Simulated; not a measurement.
# CH6BInSi: results and run times by method

CH6BInSi has 10 atoms, and is taken here as neutral and with spin multiplicity 1. A run at the r²SCAN-D4/def2-SVP level (102 basis functions) needed 2.0 s, on 2 threads of an Intel Xeon Platinum 8259CL (Cascade Lake). Every run below took under ten seconds.

Neighbour distances include: In–Si 2.84 Å, Si–C 2.01 Å, B–Si 2.29 Å, B–C 1.50 Å. Single points, computed with an electronic-structure code. Hardware for each run: 2 threads of an Intel Xeon Platinum 8259CL (Cascade Lake).
- r²SCAN-D4 (def2-SVP, 102 functions; no search from other starts; core potential): 2.0 s; energy −546.03729 hartree, HOMO–LUMO gap 2.91 eV
- HF (STO-3G, 52 functions): 0.66 s; energy −6033.69202 hartree

No ratio is drawn from the two times, since the runs differ in settings.

The r²SCAN-D4/def2-SVP run was launched with `dft run input.yaml --threads 2 --pin off --max-ram 4350MiB --events-out events.jsonl --progress --plain --runs-dir runs`.

Each time is the wall time of a single run on a shared host, where other jobs can slow it. The times of the program are those of a development build of December 2026. Unless noted, its times include a search for a lower state from other starts. Results belong to these settings; their convergence is not shown here.
